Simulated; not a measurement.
# Zn31BiSe32 at 2 levels of theory: results, times and hardware

The system is a supercell of composition Zn31BiSe32 with a charge of +2 per cell. A run at the HSE06 level (64 atoms, 1×1×1 shifted k mesh) took 87 s, on one NVIDIA GB200 GPU and 8 threads of an Arm Neoverse V2. Every run below took under five minutes.

Cell: 64 atoms, edges of 11.267 Å, angles of 90°, 22.35 Å³ per atom. Single points with forces, populations and analysis of states, computed with an electronic-structure code. Settings: a 1×1×1 shifted k mesh; spin-polarised; symmetry off. Hardware for each run: one NVIDIA GB200 GPU and 8 threads of an Arm Neoverse V2.
- r²SCAN (plane waves to 500 eV with PAW): 8.8 s; gap 0.31 eV, largest force 0.109 eV/Å, net moment 1.00 μB
- HSE06 (plane waves to 420 eV with PAW): 87 s; largest force 0.295 eV/Å

No cost ratio is given, since the runs differ in settings. At one k point in this cell, the results of HSE06 may be off.

The HSE06 run was launched with `dft run in.yaml --threads 8 --pin off --max-ram 118750MiB --runs-dir r --events-out ev --progress --plain --backend cuda --devices 0, --max-vram 170GiB`.

Each time is the wall time of a single run on a shared host, where other jobs can slow it. Other jobs may have used the GPU too. The times of the program are those of a development build of December 2026. With spin, its times can include a search for a lower state. Gaps lie between the cell's highest filled and lowest empty level on the k mesh. Results belong to these settings; their convergence is not shown here.
